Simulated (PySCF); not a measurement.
[The picture that belongs here is missing.]

Figure 1: C$_{8}$H$_{6}$O, SMILES `c1ccc2occc2c1`. Natural orbitals of the π active space, CASSCF(10,9), triplet state at the geometry of the singlet, in order of falling occupation. Only the middle six are drawn.

PySCF calculation, 6-31G* basis, gas phase; geometry: GFN2-xTB.

Input

```python
import numpy as np
from pyscf import gto, scf, dft, mcscf, mrpt
from pyscf.mcscf import avas

def solve(mol, dm0=None, hcore=None):
    mf = scf.ROHF(mol) if mol.spin else scf.RHF(mol)
    mf = mf.density_fit(auxbasis='def2-universal-jkfit')
    mf.conv_tol, mf.max_cycle = 1e-8, 80
    if hcore is not None:
        mf.get_hcore = lambda *args: hcore
    mf.kernel(dm0)
    if not mf.converged:
        mf = mf.newton().run(mf.mo_coeff, mf.mo_occ, max_cycle=30)
    assert mf.converged, 'SCF not converged'
    return mf

mol = gto.M(atom='''
C      2.12463     0.68666     0.00000
C      2.09783    -0.70955     0.00000
C      0.90775    -1.40864     0.00000
C     -0.26089    -0.66288     0.00000
O     -1.53488    -1.12064     0.00000
C     -2.33273    -0.02695     0.00000
C     -1.62933     1.12847     0.00000
C     -0.25158     0.74711     0.00000
C      0.96367     1.42816     0.00000
H      3.07986     1.19057     0.00000
H      3.03048    -1.25322     0.00000
H      0.87878    -2.48652     0.00000
H     -3.39004    -0.21090     0.00000
H     -2.02406     2.12373     0.00000
H      0.98779     2.50721     0.00000
''', basis='6-31g*', charge=0, spin=0, verbose=4)
mf = solve(mol)
ncas, nel, orbs = avas.avas(mf, ['C 2pz', 'O 2pz'], threshold=0.5, openshell_option=3)
print('active space', nel, ncas)
assert 2 <= ncas <= 10, 'active space too large or empty'
mc = mcscf.CASSCF(mf, ncas, nel)
mc.natorb, mc.max_cycle_macro = True, 60
mc.fix_spin_(ss=mol.spin / 2 * (mol.spin / 2 + 1))
mc.kernel(orbs)
occ = mc.mo_occ[mc.ncore:mc.ncore + ncas]
print('natural occupations', occ.round(4))
e2 = mrpt.NEVPT(mc).kernel()
out = dict(c=mc.mo_coeff[:, mc.ncore:mc.ncore + ncas], occ=occ, e=mc.e_tot, e2=e2, ehf=mf.e_tot, ok=mc.converged, nel=nel, w0=abs(mc.ci).max() ** 2, dm=mc.make_rdm1())
# the other spin state at the same geometry
other = mol.copy().set(spin=2).build()
mo = scf.ROHF(other).density_fit(auxbasis='def2-universal-jkfit').run()
na = (nel + other.spin) // 2
m2 = mcscf.CASSCF(mo, ncas, (na, nel - na))
m2.natorb = True
m2.fix_spin_(ss=other.spin / 2 * (other.spin / 2 + 1))
m2.kernel(mc.mo_coeff)
e2o = mrpt.NEVPT(m2).kernel()
print('other state above this one / eV: CASSCF', (m2.e_tot - mc.e_tot) * 27.211386, 'NEVPT2', (m2.e_tot + e2o - mc.e_tot - e2) * 27.211386)
np.savez('result.npz', eo=m2.e_tot, e2o=e2o, oko=m2.converged, occo=m2.mo_occ[mc.ncore:mc.ncore + ncas], co=m2.mo_coeff[:, mc.ncore:mc.ncore + ncas], **out)
```

Run with:

```sh
OMP_NUM_THREADS=1 python input.py
```

75 s on 1 thread of Intel(R) Xeon(R) Processor @ 2.30GHz, on a shared host, peak memory 0.48 GiB

> What are the natural occupation numbers?

A 1.94, B 1.86, C 1.80, D 1.18, E 0.82, F 0.21.

> Where does the lowest triplet lie relative to the singlet, at this geometry and within this active space?

4.03 eV above it by NEVPT2 (+3.66 eV by CASSCF).
